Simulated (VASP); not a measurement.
# The cost of calculations on K2SnH6O6

The system is a crystal of composition K2SnH6O6. A run at the r²SCAN level (15 atoms, 4×4×4 k mesh) finished in 7.5 min in VASP, with 1 MPI rank on an Intel Xeon Platinum 8488C (Sapphire Rapids).

Cell: 15 atoms, space group R-3, edges of 5.725 Å, angles of 71.4°, 10.90 Å³ per atom. Single points with forces, stress and field gradients, run with VASP 6.6.1. Settings: a 4×4×4 k mesh; no spin polarisation. Each run used 1 MPI rank on an Intel Xeon Platinum 8488C (Sapphire Rapids).
- PBE (plane waves to 520 eV with PAW (H, K_sv, O, Sn_d)): 2.7 min; gap 3.67 eV, pressure 0.0 GPa, largest force 0.035 eV/Å
- r²SCAN (plane waves to 580 eV with PAW (H, K_sv, O, Sn_d)): 7.5 min; gap 4.28 eV, pressure −3.9 GPa, largest force 0.439 eV/Å

No cost ratio is given, since the runs differ in settings. The time of r²SCAN includes a first step with PBE, which took 2.3 min.

Each step of the r²SCAN run was launched with `mpirun -np 1 vasp_std > vasp.out`.

Each time is the wall time of a single run on a shared host, where other jobs can slow it. Gaps are read on the k mesh, which can miss the band edges. The results hold for the settings shown, and need not be converged.
